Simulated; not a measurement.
# How long does r²SCAN take for B2GeHBr?

B2GeHBr (SMILES [B+]1B[Br+][Ge-2]1) has 5 atoms, and is taken here as neutral and with spin multiplicity 1. A run at the r²SCAN-D4/def2-SVP level (97 basis functions) needed 0.78 s, on 2 threads of an Intel Xeon 6975P-C (Granite Rapids). Every run below took under ten seconds.

Neighbour distances include: Ge–Br 2.74 Å, B–Br 2.09 Å, B–Ge 1.92 Å, B–B 1.52 Å. Single points, computed with an electronic-structure code. Each run used 2 threads of an Intel Xeon 6975P-C (Granite Rapids).

| Method | Basis | Energy (hartree) | HOMO–LUMO gap (eV) | Wall time | Notes |
| --- | --- | --- | --- | --- | --- |
| r²SCAN-D4 | def2-SVP (97 functions) | −4700.70609 | 1.77 | 0.78 s | no search from other starts |
| HF | STO-3G (47 functions) | −4645.60509 | – | 0.20 s |  |

No ratio is drawn from the two times, since the runs differ in settings.

The r²SCAN-D4/def2-SVP run was launched with `dft run input.yaml --threads 2 --pin off --max-ram 4350MiB --events-out events.jsonl --progress --plain --runs-dir runs`.

Times are wall-clock times, each measured once on a host shared with other jobs, which makes it rough. The program was a development build of December 2026, and later builds may differ in speed. Unless noted, its times include a search for a lower state from other starts. Results belong to these settings; their convergence is not shown here.
